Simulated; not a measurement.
# How long does r²SCAN take for GaBPH2F?

GaBPH2F (SMILES FB[P-][GaH+]) has 6 atoms, and is taken here as neutral and with spin multiplicity 1. A run at the r²SCAN-D4/def2-SVP level (88 basis functions) needed 0.74 s, on 2 threads of an Intel Xeon 6975P-C (Granite Rapids). Every run below took under ten seconds.

Neighbour distances include: Ga–P 2.27 Å, B–P 1.84 Å, B–F 1.34 Å, Ga–H 1.72 Å. Single points, computed with an electronic-structure code. Each run used 2 threads of an Intel Xeon 6975P-C (Granite Rapids).
- r²SCAN-D4 (def2-SVP, 88 functions; no search from other starts): 0.74 s; energy −2391.58347 hartree, HOMO–LUMO gap 3.01 eV
- HF (STO-3G, 39 functions): 0.16 s; energy −2361.33454 hartree

No ratio is drawn from the two times, since the runs differ in settings.

The r²SCAN-D4/def2-SVP run was launched with `dft run input.yaml --threads 2 --pin off --max-ram 4350MiB --events-out events.jsonl --progress --plain --runs-dir runs`.

Times are wall-clock times, each measured once on a shared host, where other jobs can slow it. The program was a development build of December 2026, and later builds may differ in speed. Unless noted, its times include a search for a lower state from other starts. The results hold for the settings shown, and need not be converged.
